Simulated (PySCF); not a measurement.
Timings for C4H3F2NOSe: BP86 and PBE0

C4H3F2NOSe (SMILES FC(F)Oc1ccn[se]1) has 12 atoms, and is taken here as neutral and with spin multiplicity 1. An NMR calculation at the PBE0/pcSseg-1 level (192 basis functions) needed 38 s in PySCF, on 1 thread of an Arm Neoverse V1. Every run below took under a minute.

Neighbour distances include: N–Se 1.78 Å, C–Se 1.86 Å, C–F 1.35 Å, C–O 1.35 to 1.37 Å. NMR calculations with field gradients, computed with PySCF 2.14.0 (with in-house routines). Settings: pcSseg-1 (192 functions); density fitting. Each run used 1 thread of an Arm Neoverse V1.

Method  Mean C shielding (ppm)  Mean H shielding (ppm)  HOMO–LUMO gap (eV)  Wall time  Notes
BP86    35.9                    24.35                   4.36                42 s       also a triplet excitation
PBE0    39.7                    24.38                   6.35                38 s       also fields on a grid

No cost ratio is given, since the runs differ in settings.

Each time is the wall time of a single run on a host shared with other jobs, which makes it rough. Results belong to these settings; their convergence is not shown here.
